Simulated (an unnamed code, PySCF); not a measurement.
What PBE0 cost for BPH6O

BPH6O has 9 atoms, and is taken here as neutral and with spin multiplicity 1. An NMR calculation at the PBE0/pcSseg-2 level (199 basis functions) took 20 s in PySCF, on 1 thread of an Arm Neoverse N1.

Neighbour distances: B–O 1.34 Å, P–H 1.42 Å, O–H 0.97 Å, B–H 1.21 to 1.22 Å. No bond of normal length joins BH3O and PH3, which come within 2.41 Å. NMR calculations, computed with PySCF 2.14.0 (with in-house routines). Settings: pcSseg-2 (199 functions); density fitting. Each run used 1 thread of an Arm Neoverse N1.

Method     Mean H shielding (ppm)  HOMO–LUMO gap (eV)  Wall time
CAM-B3LYP  26.87                   10.45               27 s
LC-ωPBE    26.81                   12.97               31 s
PBE0       26.76                   8.08                20 s

Neighbour distances at the start: B–O 1.36 Å, P–H 1.43 to 1.44 Å, O–H 0.97 Å, B–H 1.20 to 1.22 Å. No bond of normal length joins BH3O and PH3, which come within 1.87 Å. Geometry optimisation, run with the unnamed code. Settings: def2-SVP (76 functions), PBE-D4. Result: energy −444.56332 hartree, dipole 1.86 D.

Each time is the wall time of a single run on a host shared with other jobs, which makes it rough. Results belong to these settings; their convergence is not shown here.
